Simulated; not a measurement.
# Timings for NaCaZrNbO6: PBE and r²SCAN

The system is a crystal of composition NaCaZrNbO6. A run at the r²SCAN level (10 atoms, 6×6×6 k mesh) finished in 77 s, on 2 threads of an Arm Neoverse N1.

Cell: 10 atoms, space group F-43m, edges of 5.784 Å, angles of 60°, 13.68 Å³ per atom. Single points with forces, stress, Bader charges and fields on a grid, computed with an electronic-structure code. Settings: plane waves to 500 eV with PAW; a 6×6×6 k mesh; no spin polarisation. Hardware for each run: 2 threads of an Arm Neoverse N1.

| Method | Gap (eV) | Pressure (GPa) | Largest force (eV/Å) | Wall time |
| --- | --- | --- | --- | --- |
| PBE | 2.36 | −3.6 | 0.172 | 71 s |
| r²SCAN | 2.79 | −7.0 | 0.268 | 77 s |

No ratio is drawn from the two times, since the runs differ in settings. From PBE to r²SCAN the gap goes from 2.36 to 2.79 eV.

The r²SCAN run was launched with `dft run input.yaml --threads 2 --pin off --max-ram 4096MiB --backend cpu --events-out ev --progress --plain --runs-dir out`.

Each time is the wall time of a single run on a shared host, where other jobs can slow it. The times of the program are those of a development build of December 2026. Gaps are read on the k mesh, which can miss the band edges. The results hold for the settings shown, and need not be converged.
